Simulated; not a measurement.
# Li2Rh2H: results and run times by method

The system is a crystal of composition Li2Rh2H. A run at the r²SCAN level (5 atoms, 12×12×12 k mesh) needed 43 s, on 1 thread of an AMD EPYC 7R43 (Zen 3). Every run below took under five minutes.

Cell: 5 atoms, space group R-3m, edges of 9.195 Å, angles of 16.9°, 11.43 Å³ per atom. Single points with forces and stress, computed with an electronic-structure code. Settings: a 12×12×12 k mesh; no spin polarisation. Hardware for each run: 1 thread of an AMD EPYC 7R43 (Zen 3).
- PBE (plane waves to 420 eV with PAW; also bands on a path, DOS, Bader charges and populations): 1.7 min; no gap, pressure 0.0 GPa, largest force 0.004 eV/Å
- r²SCAN (plane waves to 500 eV with PAW): 43 s; no gap, pressure −2.9 GPa, largest force 0.192 eV/Å

No cost ratio is given, since the runs differ in settings.

The r²SCAN run was launched with `dft run input.yaml --threads 1 --pin off --max-ram 2560MiB --backend cpu --events-out ev --progress --plain --runs-dir out`.

Times are wall-clock times, each measured once on a shared host, where other jobs can slow it. The times of the program are those of a development build of December 2026. The results hold for the settings shown, and need not be converged.
